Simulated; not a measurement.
# Timings for C3H5B2NS: r²SCAN, CCSD(T) and more

C3H5B2NS (SMILES Bc1ncsc1B) has 12 atoms, and is taken here as neutral and with spin multiplicity 1. A run at the CCSD(T)/def2-SVP level (127 basis functions) took 16 s, on 2 threads of an Intel Xeon Platinum 8375C (Ice Lake). Every run below took under a minute.

Neighbour distances include: C–S 1.73 Å, C–N 1.30 to 1.38 Å, C–C 1.42 Å, B–C 1.54 to 1.55 Å. Single points, computed with an electronic-structure code. Each one ran with 2 threads of an Intel Xeon Platinum 8375C (Ice Lake).
- MP2 (def2-TZVPP, 298 functions; 11 frozen orbitals): 11 s; energy −618.95012 hartree, correlation energy −1.03740 hartree
- CCSD(T) (def2-SVP, 127 functions; 11 frozen orbitals): 16 s; energy −618.45581 hartree, correlation energy −0.92954 hartree

No ratio is drawn from the two times, since the runs differ in settings.

Another geometry was used too. Neighbour distances include: C–S 1.73 to 1.74 Å, C–N 1.28 to 1.36 Å, C–C 1.40 Å, B–C 1.53 to 1.54 Å. Single point, run with an electronic-structure code. Settings: def2-SVP (127 functions); no search from other starts. r²SCAN-D4 took 2.0 s on 2 threads of an Intel Xeon Platinum 8375C (Ice Lake). Result: energy −619.47435 hartree, HOMO–LUMO gap 3.15 eV.

The CCSD(T)/def2-SVP run was launched with `dft run input.yaml --threads 2 --pin off --max-ram 5220MiB --events-out events.jsonl --progress --plain --runs-dir runs`.

Each time is the wall time of a single run on a host shared with other jobs, which makes it rough. The times of the program are those of a development build of December 2026. Unless noted, its times include a search for a lower state from other starts. The results hold for the settings shown, and need not be converged.
